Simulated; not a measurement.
# How long does CCSD(T) take for C4H6O2Si?

C4H6O2Si (SMILES Oc1ccoc1[SiH3]) has 13 atoms, and is taken here as neutral and with spin multiplicity 1. A run at the CCSD(T)/def2-SVP level (132 basis functions) finished in 23 s, on 2 threads of an Intel Xeon Platinum 8375C (Ice Lake). Every run below took under a minute.

Neighbour distances include: Si–C 1.86 Å, C–O 1.35 to 1.39 Å, C–C 1.38 to 1.44 Å, Si–H 1.50 to 1.51 Å. Single points, run with an electronic-structure code. Each one ran with 2 threads of an Intel Xeon Platinum 8375C (Ice Lake).
- MP2 (def2-TZVPP, 312 functions; 11 frozen orbitals): 14 s; energy −594.93280 hartree, correlation energy −1.22551 hartree
- CCSD(T) (def2-SVP, 132 functions; 11 frozen orbitals): 23 s; energy −594.32311 hartree, correlation energy −1.07128 hartree

No ratio is drawn from the two times, since the runs differ in settings.

Another geometry was used too. Neighbour distances include: Si–C 1.87 Å, C–O 1.33 to 1.36 Å, C–C 1.36 to 1.42 Å, Si–H 1.46 Å. Single point, computed with an electronic-structure code. Settings: def2-SVP (132 functions); no search from other starts. r²SCAN-D4 took 2.7 s on 2 threads of an Intel Xeon Platinum 8375C (Ice Lake). Result: energy −595.42706 hartree, HOMO–LUMO gap 4.65 eV.

The CCSD(T)/def2-SVP run was launched with `dft run input.yaml --threads 2 --pin off --max-ram 5220MiB --events-out events.jsonl --progress --plain --runs-dir runs`.

Each time is the wall time of a single run on a host shared with other jobs, which makes it rough. The program was a development build of December 2026, and later builds may differ in speed. Unless noted, its times include a search for a lower state from other starts. The results hold for the settings shown, and need not be converged.
